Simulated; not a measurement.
# What HF and r²SCAN cost for CH7BeGaS

CH7BeGaS has 11 atoms, and is taken here as neutral and with spin multiplicity 1. A run at the r²SCAN-D4/def2-SVP level (108 basis functions) needed 1.6 s, on 2 threads of an Intel Xeon 6975P-C (Granite Rapids). Every run below took under ten seconds.

Neighbour distances include: C–S 1.82 Å, Be–S 2.11 Å, S–H 1.34 Å, C–H 1.09 Å. No bond of normal length joins CH6BeS, Ga and H, which come within 1.71 Å. Single points, run with an electronic-structure code. Hardware for each run: 2 threads of an Intel Xeon 6975P-C (Granite Rapids).
- r²SCAN-D4 (def2-SVP, 108 functions; no search from other starts): 1.6 s; energy −2379.53721 hartree
- HF (STO-3G, 44 functions): 2.3 s; energy −2349.81412 hartree

No cost ratio is given, since the runs differ in settings.

The r²SCAN-D4/def2-SVP run was launched with `dft run input.yaml --threads 2 --pin off --max-ram 4350MiB --events-out events.jsonl --progress --plain --runs-dir runs`.

Times are wall-clock times, each measured once on a shared host, where other jobs can slow it. The times of the program are those of a development build of December 2026. Unless noted, its times include a search for a lower state from other starts. The results hold for the settings shown, and need not be converged.
